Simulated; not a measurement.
# Cd4O3: results and run times by method

Cd4O3 has 7 atoms, and is taken here with a charge of +1 and with spin multiplicity 2. A run at the RPA@PBE/def2-TZVP level (253 basis functions) needed 30 s, on 4 threads of an Arm Neoverse V1, building on an earlier run. Every run below took under a minute.

Neighbour distances: Cd–Cd 2.72 to 3.17 Å, Cd–O 2.01 to 2.33 Å, O–O 1.29 Å. Single points, run with an electronic-structure code. Settings: def2-TZVP (253 functions); unrestricted; no search from other starts; core potential; started from an earlier run. Hardware for each run: 4 threads of an Arm Neoverse V1.

| Method | Energy (hartree) | Correlation energy (hartree) | Wall time | Notes |
| --- | --- | --- | --- | --- |
| LDA | −893.79737 | – | 4.6 s |  |
| PBE-D4 | −896.35133 | – | 9.5 s | also forces |
| r²SCAN-D4 | −896.65988 | – | 21 s |  |
| HSE06-D4 | −896.25620 | – | 32 s |  |
| PBE0-D4 | −896.26850 | – | 30 s |  |
| MP2 | −894.53206 | −2.69747 | 28 s | 3 frozen orbitals |
| RPA@PBE | −895.33553 | −3.66358 | 30 s | 3 frozen orbitals |

No ratio to PBE-D4 is drawn for the higher levels, since the runs differ in settings.

The RPA@PBE run was launched with `dft run in.yaml --threads 4 --pin off --events-out ev --progress --plain --max-ram 4787MiB`.

Times are wall-clock times, each measured once on a shared host, where other jobs can slow it. The times of the program are those of a development build of December 2026. Results belong to these settings; their convergence is not shown here.
